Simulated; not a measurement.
# Timings for Si2H5O2Cl: PBE, CCSD(T) and more

Si2H5O2Cl (SMILES O[SiH](O)[SiH2]Cl) has 10 atoms, and is taken here as neutral and with spin multiplicity 1. A run at the CCSD(T)/def2-TZVPP level (258 basis functions) needed 2.4 s, on one NVIDIA H100 GPU and 2 threads of an AMD EPYC 7R13 (Zen 3). Every run below took under five minutes.

Neighbour distances include: Si–Cl 2.08 Å, Si–Si 2.34 Å, Si–O 1.64 to 1.65 Å, Si–H 1.48 to 1.49 Å. Single points, computed with an electronic-structure code.

| Method | Basis | Energy (hartree) | Correlation energy (hartree) | HOMO–LUMO gap (eV) | Dipole (D) | Wall time | Hardware | Notes |
| --- | --- | --- | --- | --- | --- | --- | --- | --- |
| PBE-D4 | def2-TZVPP (258 functions) | −1192.24521 | – | 5.02 | 1.87 | 3.9 s | 2 threads, AMD EPYC 7R13 (Zen 3) | also forces |
| r²SCAN-D4 | def2-TZVPP (258 functions) | −1192.73744 | – | 5.62 | 1.91 | 7.0 s | 2 threads, AMD EPYC 7R13 (Zen 3) | also forces |
| B3LYP-D4 | def2-TZVPP (258 functions) | −1192.96432 | – | 6.76 | 1.88 | 8.5 s | 2 threads, AMD EPYC 7R13 (Zen 3) | also forces |
| PBE0-D4 | def2-TZVPP (258 functions) | −1192.34107 | – | 7.13 | – | 5.5 s | 2 threads, AMD EPYC 7R13 (Zen 3) |  |
| ωB97M-V | def2-TZVPP (258 functions) | −1192.77769 | – | 10.97 | 1.91 | 17 s | 2 threads, AMD EPYC 7R13 (Zen 3) | also forces |
| B2PLYP | def2-TZVPP (258 functions) | −1192.42413 | – | – | – | 9.0 s | 2 threads, AMD EPYC 7R13 (Zen 3) | 17 frozen orbitals |
| MP2 | def2-QZVPP (474 functions) | −1191.29032 | −0.98797 | – | – | 2.6 s | 1 × NVIDIA H100 + 2 threads, AMD EPYC 7R13 (Zen 3) | 17 frozen orbitals |
| CCSD(T) | def2-TZVPP (258 functions) | −1191.25570 | −0.99209 | – | – | 2.4 s | 1 × NVIDIA H100 + 2 threads, AMD EPYC 7R13 (Zen 3) | 17 frozen orbitals |

At the same numerical settings on the same kind of machine, r²SCAN-D4/def2-TZVPP took about 1.8 times as long as PBE-D4/def2-TZVPP, and ωB97M-V/def2-TZVPP about 4.2 times. No ratio to PBE-D4/def2-TZVPP is drawn for the other higher levels, because of different hardware or settings or possibly different loads on the hosts.

Neighbour distances at the start include: Si–Cl 2.03 Å, Si–Si 2.29 Å, Si–O 1.62 to 1.64 Å, Si–H 1.47 Å. Geometry optimisation, computed with an electronic-structure code. Settings: def2-TZVP (203 functions). PBE0-D4 took 82 s on one NVIDIA H100 GPU and 2 threads of an AMD EPYC 7R13 (Zen 3). Result: energy −1192.33724 hartree, dipole 1.92 D.

The CCSD(T)/def2-TZVPP run was launched with `dft run in.yaml --threads 2 --pin off --events-out ev --progress --plain --max-ram 22528MiB --backend cuda --devices 0, --max-vram 18GiB`.

Times are wall-clock times, each measured once on a host shared with other jobs, which makes it rough. Other jobs may have used the GPU too. The times of the program are those of a development build of December 2026. Unless noted, its times include a search for a lower state from other starts. Results belong to these settings; their convergence is not shown here.
